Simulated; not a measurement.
# What HF and r²SCAN cost for C6H6BN

C6H6BN (SMILES C#CC1=C(N)BC=C1) has 14 atoms, and is taken here as neutral and with spin multiplicity 1. A run at the r²SCAN-D4/def2-SVP level (142 basis functions) needed 3.3 s, on 2 threads of an Intel Xeon Platinum 8259CL (Cascade Lake).

Neighbour distances include: C–N 1.36 Å, C–C 1.20 to 1.47 Å, B–C 1.54 to 1.60 Å, N–H 1.00 to 1.01 Å. Single points, run with an electronic-structure code. Each run used 2 threads of an Intel Xeon Platinum 8259CL (Cascade Lake).

| Method | Basis | Energy (hartree) | HOMO–LUMO gap (eV) | Wall time | Notes |
| --- | --- | --- | --- | --- | --- |
| r²SCAN-D4 | def2-SVP (142 functions) | −311.31812 | 1.00 | 3.3 s | no search from other starts |
| HF | STO-3G (46 functions) | −305.86817 | – | 0.47 s |  |

No ratio is drawn from the two times, since the runs differ in settings.

The r²SCAN-D4/def2-SVP run was launched with `dft run input.yaml --threads 2 --pin off --max-ram 5220MiB --events-out events.jsonl --progress --plain --runs-dir runs`.

Times are wall-clock times, each measured once on a host shared with other jobs, which makes it rough. The program was a development build of December 2026, and later builds may differ in speed. Unless noted, its times include a search for a lower state from other starts. Results belong to these settings; their convergence is not shown here.
